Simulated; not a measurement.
# The cost of calculations on Ca32ZnF64

The system is a supercell of composition Ca32ZnF64. A run at the HSE06 level (97 atoms, 1×1×1 shifted k mesh) took 32 s, on one NVIDIA GB200 GPU and 8 threads of an Arm Neoverse V2. Every run below took under a minute.

Cell: 97 atoms, edges of 10.843 Å, angles of 90°, 13.14 Å³ per atom. Single point with forces, populations and analysis of states, computed with an electronic-structure code. Settings: plane waves to 420 eV with PAW; a 1×1×1 shifted k mesh; no spin polarisation; symmetry off. HSE06 took 32 s on one NVIDIA GB200 GPU and 8 threads of an Arm Neoverse V2. Result: gap 4.57 eV, largest force 0.044 eV/Å.

Starting cell: 97 atoms, edges of 10.843 Å, angles of 90°, 13.14 Å³ per atom. Its atoms' positions may differ from those above. Relaxation of the atoms, computed with an electronic-structure code. Further output: populations. Settings: plane waves to 420 eV with PAW; a 1×1×1 shifted k mesh; no spin polarisation; symmetry off. PBEsol took 5.4 s on one NVIDIA GB200 GPU and 8 threads of an Arm Neoverse V2. Result: gap 3.57 eV.

The HSE06 run was launched with `dft run in.yaml --threads 8 --pin off --max-ram 118750MiB --runs-dir r --events-out ev --progress --plain --backend cuda --devices 0, --max-vram 170GiB`.

Times are wall-clock times, each measured once on a host shared with other jobs, which makes it rough. Other jobs may have used the GPU too. The program was a development build of December 2026, and later builds may differ in speed. Gaps lie between the cell's highest filled and lowest empty level on the k mesh. Results belong to these settings; their convergence is not shown here.
